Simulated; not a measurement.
# What PBE0 and CCSD(T) cost for C2H5B2Na

C2H5B2Na has 10 atoms, and is taken here as neutral and with spin multiplicity 1. A run at the CCSD(T)/def2-SVP level (96 basis functions) finished in 7.2 s, on 2 threads of an Arm Neoverse V1. Every run below took under ten seconds.

Neighbour distances include: Na–C 2.50 Å, Na–B 2.56 to 2.89 Å, B–C 1.43 to 1.49 Å, Na–H 2.10 Å. Single points, run with an electronic-structure code. Hardware for each run: 2 threads of an Arm Neoverse V1.

| Method | Basis | Energy (hartree) | Correlation energy (hartree) | HOMO–LUMO gap (eV) | Dipole (D) | Wall time | Notes |
| --- | --- | --- | --- | --- | --- | --- | --- |
| PBE0 | def2-TZVPD (228 functions) | −290.96422 | – | 4.91 | 6.36 | 8.7 s | also forces |
| MP2 | def2-TZVPP (226 functions) | −290.60034 | −0.70890 | – | – | 5.1 s | 5 frozen orbitals |
| CCSD(T) | def2-SVP (96 functions) | −290.20327 | −0.51115 | – | – | 7.2 s | 5 frozen orbitals |

No ratio to PBE0/def2-TZVPD is drawn for MP2/def2-TZVPP or CCSD(T)/def2-SVP, since the runs differ in settings.

The CCSD(T)/def2-SVP run was launched with `dft run input.yaml --threads 2 --pin off --max-ram 4350MiB --events-out events.jsonl --progress --plain --runs-dir runs`.

Each time is the wall time of a single run on a shared host, where other jobs can slow it. The times of the program are those of a development build of December 2026. Unless noted, its times include a search for a lower state from other starts. Results belong to these settings; their convergence is not shown here.
